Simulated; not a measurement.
# What PBE and r²SCAN cost for Ti5Re3

The system is a crystal of composition Ti5Re3. A run at the r²SCAN level (8 atoms, 8×8×8 k mesh) finished in 63 s, on 4 threads of an Intel Xeon 6975P-C (Granite Rapids). Every run below took under five minutes.

Cell: 8 atoms, space group Im-3m, edges of 5.442 Å, angles of 109.5°, 15.51 Å³ per atom. Single points with forces and stress, run with an electronic-structure code. Each run used 4 threads of an Intel Xeon 6975P-C (Granite Rapids).
- PBE (plane waves to 420 eV with PAW; 6×6×6 mesh; no spin polarisation): 2.1 s; no gap, pressure 0.0 GPa
- r²SCAN (plane waves to 500 eV with PAW; 8×8×8 mesh; spin-polarised; also bands on a path, DOS, Bader charges, populations and fields on a grid): 63 s; no gap, pressure −2.0 GPa, net moment 1.53 μB

No ratio is drawn from the two times, since the runs differ in settings.

The r²SCAN run was launched with `dft run input.yaml --threads 4 --pin off --max-ram 8192MiB --backend cpu --events-out ev --progress --plain --runs-dir out`.

Each time is the wall time of a single run on a shared host, where other jobs can slow it. The times of the program are those of a development build of December 2026. With spin, its times can include a search for a lower state. Some runs may not have reached the lowest state. Results belong to these settings; their convergence is not shown here.
